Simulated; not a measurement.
# C10H24HfN4 at 3 levels of theory: results, times and hardware

C10H24HfN4 has 39 atoms, and is taken here as neutral and with spin multiplicity 3, which need not be its ground state. A run at the PBE0-D4/def2-TZVP level (618 basis functions) took 6.5 s, on one NVIDIA H100 GPU and 2 threads of an AMD EPYC 7R13 (Zen 3). Every run below took under a minute.

Neighbour distances include: Hf–N 2.25 to 2.31 Å, Hf–C 2.25 to 2.72 Å, C–N 1.33 to 1.44 Å, C–C 1.51 Å. Single points, computed with an electronic-structure code. Settings: def2-TZVP (618 functions); unrestricted; no search from other starts; density fitting; core potential. Each one ran with one NVIDIA H100 GPU and 2 threads of an AMD EPYC 7R13 (Zen 3).
- PBE-D4 (started from an earlier run): 14 s; energy −661.99504 hartree
- r²SCAN-D4 (started from an earlier run): 12 s; energy −662.41910 hartree
- PBE0-D4: 6.5 s; energy −662.01827 hartree

No ratio to PBE-D4 is drawn for r²SCAN-D4 or PBE0-D4, because of different settings or a start from an earlier run.

The PBE0-D4 run was launched with `dft run in.yaml --threads 2 --pin off --events-out ev --progress --plain --max-ram 20480MiB --backend cuda --devices 0, --max-vram 18GiB`.

Times are wall-clock times, each measured once on a shared host, where other jobs can slow it. Other jobs may have used the GPU too. The program was a development build of December 2026, and later builds may differ in speed. Results belong to these settings; their convergence is not shown here.
